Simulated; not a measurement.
# Zn32S32F: results and run times by method

The system is a supercell of composition Zn32S32F with a charge of −1 per cell. A relaxation of the atoms at the HSE06 level (65 atoms, 1×1×1 shifted k mesh) took 98 s, on one NVIDIA GB200 GPU and 8 threads of an Arm Neoverse V2. Every run below took under five minutes.

Starting cell: 65 atoms, edges of 10.713 Å, angles of 90°, 18.91 Å³ per atom. Relaxation of the atoms, run with an electronic-structure code. Further output: populations and analysis of states. Settings: plane waves to 420 eV with PAW; a 1×1×1 shifted k mesh; no spin polarisation; symmetry off. HSE06 took 98 s on one NVIDIA GB200 GPU and 8 threads of an Arm Neoverse V2. Result: gap 4.45 eV.

Starting cell: 65 atoms, edges of 10.713 Å, angles of 90°, 18.91 Å³ per atom. Its atoms' positions may differ from those above. Relaxation of the atoms, run with an electronic-structure code. Further output: populations. Settings: plane waves to 420 eV with PAW; a 1×1×1 shifted k mesh; no spin polarisation; symmetry off. PBEsol took 14 s on one NVIDIA GB200 GPU and 8 threads of an Arm Neoverse V2. Result: gap 3.08 eV.

The HSE06 run was launched with `dft run in.yaml --threads 8 --pin off --max-ram 118750MiB --runs-dir r --events-out ev --progress --plain --backend cuda --devices 0, --max-vram 170GiB`.

Each time is the wall time of a single run on a shared host, where other jobs can slow it. Other jobs may have used the GPU too. The program was a development build of December 2026, and later builds may differ in speed. Gaps lie between the cell's highest filled and lowest empty level on the k mesh. The results hold for the settings shown, and need not be converged.
